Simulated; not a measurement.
# Timings for CH2SSi: PBE, CCSD(T) and more

CH2SSi has 5 atoms, and is taken here as neutral and with spin multiplicity 1. A run at the CCSD(T)/def2-TZVPP level (143 basis functions) took 13 s, on 2 threads of an Arm Neoverse V1.

Neighbour distances: C–S 1.54 Å, Si–C 1.78 Å, Si–H 1.49 Å. Single points, computed with an electronic-structure code. Settings: def2-TZVPP (143 functions). Each run used 2 threads of an Arm Neoverse V1.

| Method | Energy (hartree) | Correlation energy (hartree) | HOMO–LUMO gap (eV) | Wall time | Notes |
| --- | --- | --- | --- | --- | --- |
| PBE-D4 | −726.58146 | – | – | 1.6 s |  |
| r²SCAN-D4 | −726.86636 | – | – | 2.8 s |  |
| B3LYP-D4 | −726.98858 | – | – | 1.7 s |  |
| PBE0-D4 | −726.62958 | – | 3.10 | 1.6 s |  |
| ωB97M-V | −726.87482 | – | – | 5.5 s |  |
| CCSD(T) | −725.93267 | −0.50927 | – | 13 s | 11 frozen orbitals |

At the same numerical settings on the same kind of machine, r²SCAN-D4 took about 1.8 times as long as PBE-D4, ωB97M-V about 3.6 times and CCSD(T) about 8.4 times.

The CCSD(T) run was launched with `dft run in.yaml --threads 2 --pin off --events-out ev --progress --plain --max-ram 4352MiB`.

Each time is the wall time of a single run on a host shared with other jobs, which makes it rough. The times of the program are those of a development build of December 2026. Unless noted, its times include a search for a lower state from other starts. The results hold for the settings shown, and need not be converged.
